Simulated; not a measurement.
# Timings for C4H9AlS: r²SCAN and PBE0

C4H9AlS (SMILES C=C[CH2][Al]([CH3])[SH]) has 15 atoms, and is taken here as neutral and with spin multiplicity 3, which need not be its ground state. A run at the PBE0/def2-SVPD level (203 basis functions) finished in 16 s, on 2 threads of an Intel Xeon Platinum 8259CL (Cascade Lake). Every run below took under a minute.

Neighbour distances include: Al–S 2.19 Å, Al–C 1.95 to 1.98 Å, C–C 1.34 to 1.49 Å, S–H 1.36 Å. Single point, run with an electronic-structure code. Settings: def2-SVPD (203 functions); unrestricted. PBE0 took 16 s on 2 threads of an Intel Xeon Platinum 8259CL (Cascade Lake). Result: energy −797.60554 hartree.

Another geometry was used too. Neighbour distances include: Al–S 2.21 Å, Al–C 1.98 to 2.02 Å, C–C 1.33 to 1.49 Å, S–H 1.33 Å. Single point, run with an electronic-structure code. Settings: def2-SVP (137 functions); unrestricted; no search from other starts. r²SCAN-D4 took 5.7 s on 2 threads of an Intel Xeon Platinum 8259CL (Cascade Lake). Result: energy −797.88863 hartree.

The PBE0/def2-SVPD run was launched with `dft run input.yaml --threads 2 --pin off --max-ram 5220MiB --events-out events.jsonl --progress --plain --runs-dir runs`.

Each time is the wall time of a single run on a host shared with other jobs, which makes it rough. The program was a development build of December 2026, and later builds may differ in speed. Unless noted, its times include a search for a lower state from other starts. The results hold for the settings shown, and need not be converged.
